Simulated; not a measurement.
# What HF and r²SCAN cost for C6H8F2

C6H8F2 (SMILES C=C(F)C=C(C)CF) has 16 atoms, and is taken here as neutral and with spin multiplicity 1. A run at the r²SCAN-D4/def2-SVP level (152 basis functions) took 2.1 s, on 4 threads of an Arm Neoverse V1. Every run below took under ten seconds.

Neighbour distances: C–F 1.36 to 1.37 Å, C–C 1.33 to 1.50 Å, C–H 1.07 to 1.10 Å. Single points, computed with an electronic-structure code. Hardware for each run: 4 threads of an Arm Neoverse V1.
- r²SCAN-D4 (def2-SVP, 152 functions; no search from other starts): 2.1 s; energy −432.54170 hartree
- HF (STO-3G, 48 functions): 0.22 s; energy −425.08892 hartree

No ratio is drawn from the two times, since the runs differ in settings.

The r²SCAN-D4/def2-SVP run was launched with `dft run input.yaml --threads 4 --pin off --max-ram 7830MiB --events-out events.jsonl --progress --plain --runs-dir runs`.

Each time is the wall time of a single run on a host shared with other jobs, which makes it rough. The times of the program are those of a development build of December 2026. Unless noted, its times include a search for a lower state from other starts. The results hold for the settings shown, and need not be converged.
